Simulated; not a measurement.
# How long does CCSD(T) take for SbBr3?

SbBr3 has 4 atoms, and is taken here as neutral and with spin multiplicity 3, which need not be its ground state. A run at the CCSD(T)/def2-SVP level (122 basis functions) needed 3.0 min, on 2 threads of an Arm Neoverse V1. Every run below took under five minutes.

Neighbour distances: Sb–Br 2.55 to 3.13 Å, Br–Br 2.94 Å. Single points, computed with an electronic-structure code. Settings: unrestricted; core potential. Hardware for each run: 2 threads of an Arm Neoverse V1.
- PBE0 (def2-TZVPD, 227 functions; also forces): 41 s; energy −7961.88473 hartree, dipole 1.34 D
- MP2 (def2-TZVPP, 194 functions; 31 frozen orbitals): 62 s; energy −7957.69763 hartree, correlation energy −1.12977 hartree
- CCSD(T) (def2-SVP, 122 functions; 31 frozen orbitals): 3.0 min; energy −7956.41754 hartree, correlation energy −0.80822 hartree

No ratio to PBE0/def2-TZVPD is drawn for MP2/def2-TZVPP or CCSD(T)/def2-SVP, since the runs differ in settings.

The CCSD(T)/def2-SVP run was launched with `dft run input.yaml --threads 2 --pin off --max-ram 4350MiB --events-out events.jsonl --progress --plain --runs-dir runs`.

Times are wall-clock times, each measured once on a host shared with other jobs, which makes it rough. The times of the program are those of a development build of December 2026. Unless noted, its times include a search for a lower state from other starts. The results hold for the settings shown, and need not be converged.
